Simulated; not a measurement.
# AlSiH5OClF: results and run times by method

AlSiH5OClF has 10 atoms, and is taken here as neutral and with spin multiplicity 1. A geometry optimisation at the PBE0-D4/def2-SVP level (107 basis functions) needed 2.5 min, on 2 threads of an Arm Neoverse V1.

Neighbour distances at the start include: Al–Cl 2.09 Å, Al–F 1.66 Å, Si–O 1.68 Å, Si–H 1.49 Å. No bond of normal length joins AlHClF and SiH4O, which come within 1.87 Å. Geometry optimisation, computed with an electronic-structure code. Settings: def2-SVP (107 functions). PBE0-D4 took 2.5 min on 2 threads of an Arm Neoverse V1. Result: energy −1169.38529 hartree, dipole 5.00 D.

Neighbour distances at the start include: Al–Cl 2.19 Å, Al–F 1.64 Å, Si–O 1.67 Å, Si–H 1.47 to 1.48 Å. No bond of normal length joins AlHClF and SiH4O, which come within 2.57 Å. Geometry optimisation, run with an electronic-structure code. Settings: def2-SVP (107 functions). HF took 41 s on 2 threads of an Arm Neoverse V1. Result: energy −1167.33229 hartree, dipole 5.67 D.

The PBE0-D4 run was launched with `dft run input.yaml --threads 2 --pin off --max-ram 3072MiB --backend cpu --events-out ev --progress --plain --runs-dir out`.

Times are wall-clock times, each measured once on a host shared with other jobs, which makes it rough. The program was a development build of December 2026, and later builds may differ in speed. Unless noted, its times include a search for a lower state from other starts. Results belong to these settings; their convergence is not shown here.
